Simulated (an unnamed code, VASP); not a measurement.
# The cost of calculations on Sn7

The system is a slab of composition Sn7. A relaxation of the atoms at the r²SCAN level (7 atoms, 12×8×1 k mesh) finished in 5.0 min in the unnamed code, on 2 threads of an Intel Xeon 6975P-C (Granite Rapids).

Starting cell: 7 atoms, edges of 3.184, 4.456 and 27.485 Å, angles of 90°, 90° and 110.9°. Relaxation of the atoms, computed with the unnamed code. Further output: fields on a grid. Settings: plane waves to 500 eV with PAW; a 12×8×1 k mesh; no spin polarisation. r²SCAN took 5.0 min on 2 threads of an Intel Xeon 6975P-C (Granite Rapids). Result: no gap.

Another structure of this composition: 7 atoms, edges of 4.707, 4.707 and 24.984 Å, angles of 90°. Single point with forces, stress and fields on a grid, run with VASP 6.6.1. Settings: plane waves to 520 eV with PAW (Sn_d); an 8×8×1 k mesh; no spin polarisation; PBE. Result: no gap, largest force 0.091 eV/Å.

The r²SCAN run was launched with `dft run input.yaml --threads 2 --pin off --max-ram 5120MiB --backend cpu --events-out ev --progress --plain --runs-dir out`.

Times are wall-clock times, each measured once on a shared host, where other jobs can slow it. The times of the unnamed code are those of a development build of December 2026. The results hold for the settings shown, and need not be converged.
